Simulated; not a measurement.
How long does r²SCAN take for La2IrIn8?

The system is a crystal of composition La2IrIn8. A relaxation of cell and atoms at the r²SCAN level (11 atoms, 7×7×3 k mesh) needed 44 s, on 4 threads of an AMD EPYC 9R45 (Zen 5).

Starting cell: 11 atoms, space group P4/mmm, edges of 4.706, 4.706 and 12.312 Å, angles of 90°, 24.79 Å³ per atom. Relaxations of cell and atoms, run with an electronic-structure code. Settings: a 7×7×3 k mesh; no spin polarisation. Each one ran with 4 threads of an AMD EPYC 9R45 (Zen 5).

Method  Basis                         Relaxed volume (Å³/atom)  Gap (eV)  Wall time
LDA     PAW (an earlier set), 420 eV  23.75                     none      22 s
PBE     PAW (an earlier set), 420 eV  25.82                     none      25 s
r²SCAN  PAW (an earlier set), 500 eV  25.27                     none      44 s

No ratio to PBE is drawn for r²SCAN, since the runs differ in settings.

The r²SCAN run was launched with:
    dft run input.yaml --threads 4 --pin off --max-ram 10240MiB --backend cpu --events-out ev --progress --plain --runs-dir out

Times are wall-clock times, each measured once on a shared host, where other jobs can slow it. The program was a development build of December 2026, and later builds may differ in speed. Results belong to these settings; their convergence is not shown here.
